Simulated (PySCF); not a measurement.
# How long does HSE06 take for C4H3ClN2Se?

C4H3ClN2Se (SMILES C=Nc1n[se]cc1Cl) has 11 atoms, and is taken here as neutral and with spin multiplicity 1. An NMR calculation at the HSE06/def2-SVP level (149 basis functions) took 34 s in PySCF, on 1 thread of an Arm Neoverse V1. Every run below took under a minute.

Neighbour distances include: N–Se 1.77 Å, C–Se 1.85 Å, C–Cl 1.71 Å, C–N 1.26 to 1.37 Å. NMR calculations, run with PySCF 2.14.0 (with in-house routines). Settings: density fitting. Each one ran with 1 thread of an Arm Neoverse V1.

| Method | Basis | Mean C shielding (ppm) | Mean H shielding (ppm) | HOMO–LUMO gap (eV) | Wall time |
| --- | --- | --- | --- | --- | --- |
| HSE06 | def2-SVP (149 functions) | 47.0 | 23.92 | 4.37 | 34 s |
| PBE0 | pcseg-1 (144 functions) | 40.4 | 23.67 | 5.13 | 19 s |

No cost ratio is given, since the runs differ in settings.

Times are wall-clock times, each measured once on a shared host, where other jobs can slow it. Results belong to these settings; their convergence is not shown here.
